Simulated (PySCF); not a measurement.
# What B3LYP and PBE0 cost for C5H8OS

C5H8OS (SMILES COC(C)C=C=S) has 15 atoms, and is taken here as neutral and with spin multiplicity 1. A TDDFT calculation at the PBE0/def2-SVPD level (214 basis functions) finished in 38 s in PySCF, on 1 thread of an Arm Neoverse V1.

Neighbour distances: C–S 1.56 Å, C–O 1.40 to 1.41 Å, C–C 1.29 to 1.53 Å, C–H 1.08 to 1.10 Å. TDDFT calculation with polarisability and fields on a grid, computed with PySCF 2.14.0 (with in-house routines). Settings: def2-SVPD (214 functions); density fitting. PBE0 (6 singlets and 2 triplets) took 38 s on 1 thread of an Arm Neoverse V1. Result: lowest singlet excitation 2.54 eV, HOMO–LUMO gap 4.33 eV.

Another geometry was used too. Neighbour distances: C–S 1.61 Å, C–O 1.39 to 1.46 Å, C–C 1.28 to 1.64 Å, C–H 1.05 to 1.14 Å. TDDFT calculation with polarisability, run with PySCF 2.14.0 (with in-house routines). Settings: def2-SVPD (214 functions); density fitting. B3LYP (5 singlets and 2 triplets) took 32 s on 1 thread of an Intel Xeon Platinum 8375C (Ice Lake). Result: lowest singlet excitation 2.49 eV, HOMO–LUMO gap 3.89 eV.

Each time is the wall time of a single run on a shared host, where other jobs can slow it. Results belong to these settings; their convergence is not shown here.
